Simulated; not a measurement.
# C4H7B2N at 3 levels of theory: results, times and hardware

C4H7B2N (SMILES BC1=C(N)C=CB1) has 14 atoms, and is taken here as neutral and with spin multiplicity 1. A run at the CCSD(T)/def2-SVP level (133 basis functions) took 65 s, on 2 threads of an AMD EPYC (Zen 3). Every run below took under five minutes.

Neighbour distances include: C–N 1.33 Å, C–C 1.35 to 1.49 Å, B–C 1.50 to 1.61 Å, N–H 1.01 to 1.02 Å. Single points, computed with an electronic-structure code. Each run used 2 threads of an AMD EPYC (Zen 3).
- MP2 (def2-TZVPP, 315 functions; 7 frozen orbitals): 32 s; energy −260.44637 hartree, correlation energy −1.02273 hartree
- CCSD(T) (def2-SVP, 133 functions; 7 frozen orbitals): 65 s; energy −260.07391 hartree, correlation energy −0.93492 hartree

No cost ratio is given, since the runs differ in settings.

Another geometry was used too. Neighbour distances include: C–N 1.34 Å, C–C 1.33 to 1.48 Å, B–C 1.52 to 1.60 Å, N–H 1.01 Å. Single point, computed with an electronic-structure code. Settings: def2-SVP (133 functions); no search from other starts. r²SCAN-D4 took 5.1 s on 2 threads of an AMD EPYC (Zen 3). Result: energy −260.68970 hartree, HOMO–LUMO gap 2.26 eV.

The CCSD(T)/def2-SVP run was launched with `dft run input.yaml --threads 2 --pin off --max-ram 5220MiB --events-out events.jsonl --progress --plain --runs-dir runs`.

Each time is the wall time of a single run on a shared host, where other jobs can slow it. The times of the program are those of a development build of December 2026. Unless noted, its times include a search for a lower state from other starts. The results hold for the settings shown, and need not be converged.
